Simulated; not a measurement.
# What PBE and r²SCAN cost for NaPb26Se27

The system is a supercell of composition NaPb26Se27 with a charge of −1 per cell. A run at the r²SCAN level (54 atoms, 2×2×2 k mesh) finished in 1.9 min, on 4 threads of an Intel Xeon Platinum 8375C (Ice Lake). Every run below took under five minutes.

Starting cell: 54 atoms, edges of 12.985 Å, angles of 60°, 28.67 Å³ per atom. Relaxation of the atoms, computed with an electronic-structure code. Further output: populations and field gradients. Settings: plane waves to 420 eV with PAW; a 2×2×2 k mesh; no spin polarisation. PBE took 2.0 min on 4 threads of an Intel Xeon Platinum 8375C (Ice Lake). Result: gap 0.41 eV.

Cell: 54 atoms, edges of 12.985 Å, angles of 60°, 28.67 Å³ per atom. Its atoms' positions may differ from those above. Single point with forces, stress, populations and field gradients, run with an electronic-structure code. Settings: plane waves to 500 eV with PAW; a 2×2×2 k mesh; no spin polarisation. r²SCAN took 1.9 min on 4 threads of an Intel Xeon Platinum 8375C (Ice Lake). Result: gap 0.69 eV, largest force 0.021 eV/Å.

The r²SCAN run was launched with `dft run input.yaml --threads 4 --pin off --max-ram 10240MiB --backend cpu --events-out ev --progress --plain --runs-dir out`.

Each time is the wall time of a single run on a host shared with other jobs, which makes it rough. The program was a development build of December 2026, and later builds may differ in speed. Gaps lie between the cell's highest filled and lowest empty level on the k mesh. The results hold for the settings shown, and need not be converged.
